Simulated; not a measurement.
# MgO at 2 levels of theory: results, times and hardware

The system is a periodic cell of composition MgO. A run at the PBE0 level (64 atoms, 1×1×1 shifted k mesh) finished in 24 s, on one NVIDIA GB300 GPU and 8 threads of an Arm Neoverse V2.

Cell: 64 atoms, space group P1, edges of 8.429, 8.429 and 8.176 Å, angles of 90°, 9.08 Å³ per atom. Single points with forces, populations and analysis of states, run with an electronic-structure code. Settings: plane waves to 420 eV with PAW; a 1×1×1 shifted k mesh; no spin polarisation; symmetry off. Each run used one NVIDIA GB300 GPU and 8 threads of an Arm Neoverse V2.
- PBEsol (also stress): 4.8 s; gap 4.76 eV, largest force 8.796 eV/Å
- PBE0: 24 s; gap 7.32 eV, largest force 9.066 eV/Å

No cost ratio is given, since the runs differ in settings. The gap is 2.56 eV wider with PBE0 than with PBEsol. The forces show that the atoms are well away from equilibrium.

The PBE0 run was launched with `dft run in.yaml --threads 8 --pin off --max-ram 118750MiB --runs-dir r --events-out ev --progress --plain --backend cuda --devices 0,`.

Times are wall-clock times, each measured once on a shared host, where other jobs can slow it. Other jobs may have used the GPU too. The program was a development build of December 2026, and later builds may differ in speed. Gaps are read on the k mesh, which can miss the band edges. The 1×1×1 mesh is coarse, and a denser one would cost more. Results belong to these settings; their convergence is not shown here.
